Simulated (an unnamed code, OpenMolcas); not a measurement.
# BH3: results and run times by method

BH3 has 4 atoms, and is taken here with a charge of −1 and with spin multiplicity 4, which need not be its ground state. A run at the RPA@PBE/aug-cc-pVTZ level (115 basis functions) took 61 s in the unnamed code, on one NVIDIA H100 GPU and 2 threads of an AMD EPYC 7R13 (Zen 3).

Neighbour distances: B–H 1.22 Å. Single points, run with the unnamed code.

| Method | Basis | Energy (hartree) | Correlation energy (hartree) | Wall time | Hardware | Notes |
| --- | --- | --- | --- | --- | --- | --- |
| PBE | aug-cc-pVTZ (115 functions) | −26.35997 | – | 17 s | 1 × NVIDIA H100 + 2 threads, AMD EPYC 7R13 (Zen 3) | unrestricted |
| r²SCAN | aug-cc-pVTZ (115 functions) | −26.38726 | – | 16 s | 1 × NVIDIA H100 + 2 threads, AMD EPYC 7R13 (Zen 3) | unrestricted |
| HF | aug-cc-pVTZ (115 functions) | −26.18097 | – | 3.2 s | 1 thread, AMD EPYC 7R13 (Zen 3) | unrestricted |
| B3LYP | aug-cc-pVTZ (115 functions) | −26.41450 | – | 16 s | 1 × NVIDIA H100 + 2 threads, AMD EPYC 7R13 (Zen 3) | unrestricted |
| PBE0 | aug-cc-pVTZ (115 functions) | −26.36342 | – | 14 s | 1 × NVIDIA H100 + 2 threads, AMD EPYC 7R13 (Zen 3) | unrestricted |
| ωB97M-V | aug-cc-pVTZ (115 functions) | −26.35865 | – | 18 s | 1 × NVIDIA H100 + 2 threads, AMD EPYC 7R13 (Zen 3) | unrestricted |
| B2PLYP | aug-cc-pVTZ (115 functions) | −26.36126 | – | 54 s | 1 × NVIDIA H100 + 2 threads, AMD EPYC 7R13 (Zen 3) | 1 frozen orbital; unrestricted |
| MP2 | cc-pVDZ (29 functions) | −26.10867 | −0.09224 | 0.52 s | 1 thread, Intel Xeon Platinum 8375C (Ice Lake) | 1 frozen orbital; unrestricted; density fitting; also forces |
| RPA@PBE | aug-cc-pVTZ (115 functions) | −26.44524 | −0.28305 | 61 s | 1 × NVIDIA H100 + 2 threads, AMD EPYC 7R13 (Zen 3) | 1 frozen orbital; unrestricted |
| SC-NEVPT2(5,5) | def2-SVP (29 functions) | −26.07012 | – | 2.2 s | 1 thread, Intel Xeon Platinum 8375C (Ice Lake) | restricted open-shell |
| BCCD | def2-SVP (29 functions) | −26.09259 | −0.11269 | 1.0 s | 1 thread, Intel Xeon Platinum 8375C (Ice Lake) | 1 frozen orbital; unrestricted; no search from other starts |
| CCSDTQ | STO-3G (8 functions) | −25.33033 | −0.03952 | 4.4 s | 1 thread, Intel Xeon Platinum 8375C (Ice Lake) | 1 frozen orbital; unrestricted |

No ratio to PBE/aug-cc-pVTZ is drawn for the higher levels, because of different hardware or settings or searches for a lower state. The highest filled level lies above zero in at least one run, where the extra charge is then held only by the finite basis. The T1 diagnostic reaches 0.070, so coupled cluster is less dependable here than usual.

Another geometry was used too. Neighbour distances: B–H 1.25 Å. Single points, run with the unnamed code. Settings: 3-21G (15 functions); unrestricted. Each one ran with 1 thread of an Arm Neoverse V1.

| Method | Energy (hartree) | Wall time | Notes |
| --- | --- | --- | --- |
| PBE | −26.00796 | 2.4 s |  |
| full CI | −25.90073 | 2.6 s | 1 frozen orbital |

No cost ratio is given, because of searches for a lower state.

The geometry is the same as just above. Single points, computed with OpenMolcas 26.06. Settings: 3-21G (15 functions). Hardware for each run: 1 thread of an Intel Xeon Platinum 8259CL (Cascade Lake).

| Method | Energy (hartree) | Notes |
| --- | --- | --- |
| PBE | −26.00796 | unrestricted |
| r²SCAN | −26.04255 | unrestricted |
| HF | −25.82457 | unrestricted |
| B3LYP | −26.05901 | unrestricted |
| CCSD(T) | −25.89562 | 1 frozen orbital; restricted open-shell |

The highest filled level lies above zero in at least one run, where the extra charge is then held only by the finite basis.

The RPA@PBE/aug-cc-pVTZ run was launched with `dft run in.yaml --threads 2 --pin off --events-out ev --progress --plain --max-ram 24576MiB --backend cuda --devices 0, --max-vram 18GiB`.

Each time is the wall time of a single run on a host shared with other jobs, which makes it rough. Other jobs may have used the GPU too. The unnamed code was a development build of December 2026, and later builds may differ in speed. Unless noted, its times include a search for a lower state from other starts. The results hold for the settings shown, and need not be converged.
